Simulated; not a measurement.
CoB23O35 at 2 levels of theory: results, times and hardware

The system is a supercell of composition CoB23O35 with a charge of +1 per cell. A run at the r²SCAN level (59 atoms, 1×1×1 shifted k mesh) took 8.4 min, on 8 threads of an Intel Xeon at 2.5 GHz (Skylake/Cascade Lake).

Cell: 59 atoms, edges of 11.257, 11.257 and 9.429 Å, angles of 131.3°, 131.3° and 84°, 9.29 Å³ per atom. Single points with forces, run with an electronic-structure code. Settings: spin-polarised; total moment held. Hardware for each run: 8 threads of an Intel Xeon at 2.5 GHz (Skylake/Cascade Lake).

Method  Basis                         k mesh         Gap (eV)  Largest force (eV/Å)  Net moment (μB)  Wall time  Notes
PBEsol  PAW (an earlier set), 420 eV  2×2×2 shifted  0.60      0.055                 1.00             91 s       started from an earlier run; also populations, field gradients and analysis of states
r²SCAN  PAW (an earlier set), 500 eV  1×1×1 shifted  1.74      –                     1.00             8.4 min

No cost ratio is given, since the runs differ in settings.

The r²SCAN run was launched with:
    dft run input.yaml --threads 8 --pin off --max-ram 19783MiB --backend cpu --events-out ev --progress --plain --runs-dir out

Each time is the wall time of a single run on a host shared with other jobs, which makes it rough. The times of the program are those of a development build of December 2026. With spin, its times can include a search for a lower state. Gaps lie between the cell's highest filled and lowest empty level on the k mesh. The 1×1×1 and 2×2×2 meshes are coarse, and a denser one would cost more. Some runs may not have reached the lowest state. The results hold for the settings shown, and need not be converged.
